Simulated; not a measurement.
BNH4ClF: results and run times by method

BNH4ClF has 8 atoms, and is taken here as neutral and with spin multiplicity 1. A geometry optimisation at the B3LYP-D4/def2-SVP level (80 basis functions) took 29 s, on 1 thread of an Arm Neoverse V1. Every run below took under a minute.

Neighbour distances at the start include: B–F 1.34 Å, B–N 1.39 Å, Cl–H 1.33 Å, N–H 1.01 Å. No bond of normal length joins BNH3F and HCl, which come within 2.12 Å. Geometry optimisation, computed with an electronic-structure code. Settings: def2-SVP (80 functions). B3LYP-D4 took 29 s on 1 thread of an Arm Neoverse V1. Result: energy −641.90113 hartree, dipole 2.99 D.

Neighbour distances at the start include: B–F 1.35 Å, B–N 1.40 Å, Cl–H 1.34 Å, N–H 1.02 Å. No bond of normal length joins BNH3F and HCl, which come within 1.86 Å. Geometry optimisation, run with an electronic-structure code. Settings: def2-SVP (80 functions). PBE took 14 s on 1 thread of an Intel Xeon 6975P-C (Granite Rapids). Result: energy −641.46930 hartree, dipole 3.10 D.

The B3LYP-D4 run was launched with:
    dft run input.yaml --threads 1 --pin off --max-ram 2048MiB --backend cpu --events-out ev --progress --plain --runs-dir out

Times are wall-clock times, each measured once on a host shared with other jobs, which makes it rough. The program was a development build of December 2026, and later builds may differ in speed. Unless noted, its times include a search for a lower state from other starts. Results belong to these settings; their convergence is not shown here.
